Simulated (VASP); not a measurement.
# Ba2CaSnO6 at 2 levels of theory: results, times and hardware

The system is a supercell of composition Ba2CaSnO6. A run at the r²SCAN level (10 atoms, 1×1×1 shifted k mesh) finished in 49 s in VASP, with 1 MPI rank on an Intel Xeon 6975P-C (Granite Rapids). Every run below took under five minutes.

Cell: 10 atoms, edges of 8.244, 4.122 and 4.122 Å, angles of 90°, 14.01 Å³ per atom. Single points with forces, stress and fields on a grid, computed with VASP 6.6.1. Settings: no spin polarisation.

| Method | Basis | k mesh | Gap (eV) | Pressure (GPa) | Largest force (eV/Å) | Wall time | Hardware | Notes |
| --- | --- | --- | --- | --- | --- | --- | --- | --- |
| PBEsol | PAW (Ba_sv, Ca_sv, O, Sn_d), 520 eV | 3×3×3 | none | 10.8 | 3.223 | 3.3 min | 1 MPI rank, Intel Xeon (Emerald Rapids) |  |
| r²SCAN | PAW (Ba_sv, Ca_sv, O, Sn_d), 580 eV | 1×1×1 shifted | – | 17.4 | 4.083 | 49 s | 1 MPI rank, Intel Xeon 6975P-C (Granite Rapids) | symmetry off |

No cost ratio is given, since the runs differ in hardware and settings. The forces show that the atoms are well away from equilibrium. The time of r²SCAN includes a first step with PBE, which took 16 s.

Each step of the r²SCAN run was launched with `mpirun -np 1 vasp_std > vasp.out`.

Each time is the wall time of a single run on a host shared with other jobs, which makes it rough. The 1×1×1 and 3×3×3 meshes are coarse, and a denser one would cost more. Results belong to these settings; their convergence is not shown here.
